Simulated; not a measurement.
# C4O4Ru: results and run times by method

C4O4Ru has 9 atoms, and is taken here as neutral and with spin multiplicity 1. A run at the r²SCAN-D4/def2-SVP level (143 basis functions) needed 4.8 s, on 2 threads of an Arm Neoverse V1.

Neighbour distances include: Ru–O 1.65 Å, Ru–C 1.91 to 2.07 Å, O–O 1.23 Å, C–O 1.14 Å. Single points, computed with an electronic-structure code. Each one ran with 2 threads of an Arm Neoverse V1.

| Method | Basis | Energy (hartree) | HOMO–LUMO gap (eV) | Wall time | Notes |
| --- | --- | --- | --- | --- | --- |
| r²SCAN-D4 | def2-SVP (143 functions) | −547.38355 | 0.34 | 4.8 s | no search from other starts; core potential |
| HF | STO-3G (67 functions) | −4842.26786 | – | 7.8 s |  |

No cost ratio is given, since the runs differ in settings.

The r²SCAN-D4/def2-SVP run was launched with `dft run input.yaml --threads 2 --pin off --max-ram 6090MiB --events-out events.jsonl --progress --plain --runs-dir runs`.

Each time is the wall time of a single run on a shared host, where other jobs can slow it. The program was a development build of December 2026, and later builds may differ in speed. Unless noted, its times include a search for a lower state from other starts. Results belong to these settings; their convergence is not shown here.
